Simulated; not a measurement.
# The cost of calculations on Ga8TeS7

The system is a crystal of composition Ga8TeS7. A run at the HSE06 level (16 atoms, 4×4×1 k mesh) finished in 4.0 min, on 4 threads of an Intel Xeon Platinum 8259CL (Cascade Lake). Every run below took under five minutes.

Cell: 16 atoms, space group Pm, edges of 7.293, 3.658 and 15.741 Å, angles of 90°, 90° and 120.1°, 22.71 Å³ per atom. Single points with bands on a path, run with an electronic-structure code. Settings: plane waves to 420 eV with PAW; a 4×4×1 k mesh; no spin polarisation. Each one ran with 4 threads of an Intel Xeon Platinum 8259CL (Cascade Lake).

| Method | Gap (eV) | Pressure (GPa) | Largest force (eV/Å) | Wall time | Notes |
| --- | --- | --- | --- | --- | --- |
| PBE-D3(BJ) | 0.98 | 0.1 | 0.028 | 10 s | also forces and stress |
| HSE06 | 1.71 | – | – | 4.0 min | also fields on a grid |

No cost ratio is given, since the runs differ in settings. From PBE-D3(BJ) to HSE06 the gap goes from 0.98 to 1.71 eV.

The HSE06 run was launched with `dft run input.yaml --threads 4 --pin off --max-ram 10240MiB --backend cpu --events-out ev --progress --plain --runs-dir out`.

Each time is the wall time of a single run on a host shared with other jobs, which makes it rough. The program was a development build of December 2026, and later builds may differ in speed. Gaps are read on the k mesh, which can miss the band edges. The results hold for the settings shown, and need not be converged.
